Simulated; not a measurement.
# B3NH7Cl: results and run times by method

B3NH7Cl has 12 atoms, and is taken here as neutral and with spin multiplicity 1. A run at the r²SCAN-D4/def2-SVP level (109 basis functions) finished in 2.3 s, on 2 threads of an Arm Neoverse V1.

Neighbour distances include: B–Cl 1.80 Å, B–N 1.43 to 1.58 Å, B–B 1.92 Å, N–H 1.01 Å. Single points, computed with an electronic-structure code. Hardware for each run: 2 threads of an Arm Neoverse V1.

| Method | Basis | Energy (hartree) | Wall time | Notes |
| --- | --- | --- | --- | --- |
| r²SCAN-D4 | def2-SVP (109 functions) | −593.42999 | 2.3 s | no search from other starts |
| HF | STO-3G (36 functions) | −585.61659 | 0.18 s |  |

No cost ratio is given, since the runs differ in settings.

The r²SCAN-D4/def2-SVP run was launched with `dft run input.yaml --threads 2 --pin off --max-ram 4350MiB --events-out events.jsonl --progress --plain --runs-dir runs`.

Each time is the wall time of a single run on a shared host, where other jobs can slow it. The program was a development build of December 2026, and later builds may differ in speed. Unless noted, its times include a search for a lower state from other starts. The results hold for the settings shown, and need not be converged.
